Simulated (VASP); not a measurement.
# What PBE and r²SCAN cost for Li6B2N4

The system is a slab of composition Li6B2N4. A run at the r²SCAN level (12 atoms, 4×4×1 shifted k mesh) needed 8.9 min in VASP, with 1 MPI rank on an Intel Xeon 6975P-C (Granite Rapids). Every run below took under ten minutes.

Cell: 12 atoms, edges of 5.247, 4.616 and 14.785 Å, angles of 90°, 90° and 89.6°. Single point with forces, stress and fields on a grid, computed with VASP 6.6.1. Settings: plane waves to 720 eV with PAW (B, Li_sv, N); a 4×4×1 shifted k mesh; no spin polarisation. r²SCAN took 8.9 min with 1 MPI rank on an Intel Xeon 6975P-C (Granite Rapids). Result: no gap, largest force 6.747 eV/Å.

The forces show that the atoms are well away from equilibrium. The time of r²SCAN includes a first step with PBE, which took 2.9 min.

Another structure of this composition: 12 atoms, edges of 4.667, 4.758 and 15.008 Å, angles of 90°, 90° and 90.6°. Single point with forces and stress, run with VASP 6.6.1. Settings: plane waves to 520 eV with PAW (B, Li_sv, N); a 3×3×1 k mesh; no spin polarisation. PBE took 73 s with 1 MPI rank on an AMD EPYC 9R45 (Zen 5). Result: gap 0.15 eV, largest force 5.107 eV/Å.

The forces show that the atoms are well away from equilibrium.

Each step of the r²SCAN run was launched with `mpirun -np 1 vasp_std > vasp.out`.

Times are wall-clock times, each measured once on a shared host, where other jobs can slow it. Gaps lie between the cell's highest filled and lowest empty level on the k mesh. The results hold for the settings shown, and need not be converged.
